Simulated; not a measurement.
CH7BGeSi at 2 levels of theory: results, times and hardware

CH7BGeSi (SMILES B[SiH]=[GeH][CH3]) has 11 atoms, and is taken here as neutral and with spin multiplicity 1. A run at the r²SCAN-D4/def2-SVP level (113 basis functions) needed 1.1 s, on 2 threads of an Intel Xeon 6975P-C (Granite Rapids). Every run below took under ten seconds.

Neighbour distances include: Ge–Si 2.39 Å, Ge–C 2.04 Å, B–Si 1.90 Å, Ge–H 1.61 Å. Single points, computed with an electronic-structure code. Hardware for each run: 2 threads of an Intel Xeon 6975P-C (Granite Rapids).

Method     Basis                     Energy (hartree)  HOMO–LUMO gap (eV)  Wall time  Notes
r²SCAN-D4  def2-SVP (113 functions)  −2433.06810       1.51                1.1 s      no search from other starts
HF         STO-3G (44 functions)     −2403.07457       –                   0.16 s

No cost ratio is given, since the runs differ in settings.

The r²SCAN-D4/def2-SVP run was launched with:
    dft run input.yaml --threads 2 --pin off --max-ram 4350MiB --events-out events.jsonl --progress --plain --runs-dir runs

Each time is the wall time of a single run on a shared host, where other jobs can slow it. The times of the program are those of a development build of December 2026. Unless noted, its times include a search for a lower state from other starts. Results belong to these settings; their convergence is not shown here.
